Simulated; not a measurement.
# How long does r²SCAN take for RbTaGeS5?

The system is a periodic cell of composition RbTaGeS5. A run at the r²SCAN level (16 atoms, 4×4×4 k mesh) finished in 4.1 min, on 1 thread of an Arm Neoverse V1. Every run below took under five minutes.

Cell: 16 atoms, space group P-1, edges of 7.040, 7.210 and 9.141 Å, angles of 69.5°, 78.6° and 74.8°, 26.03 Å³ per atom. Single points with forces, stress, populations and field gradients, computed with an electronic-structure code. Settings: a 4×4×4 k mesh; no spin polarisation. Each run used 1 thread of an Arm Neoverse V1.
- PBE (plane waves to 550 eV with PAW; also fields on a grid): 3.3 min; gap 1.05 eV, pressure 1.5 GPa, largest force 0.357 eV/Å
- r²SCAN (plane waves to 500 eV with PAW): 4.1 min; gap 1.30 eV, pressure 0.0 GPa, largest force 0.027 eV/Å

No ratio is drawn from the two times, since the runs differ in settings.

The r²SCAN run was launched with `dft run input.yaml --threads 1 --pin off --max-ram 2560MiB --backend cpu --events-out ev --progress --plain --runs-dir out`.

Times are wall-clock times, each measured once on a host shared with other jobs, which makes it rough. The times of the program are those of a development build of December 2026. Gaps are read on the k mesh, which can miss the band edges. Results belong to these settings; their convergence is not shown here.
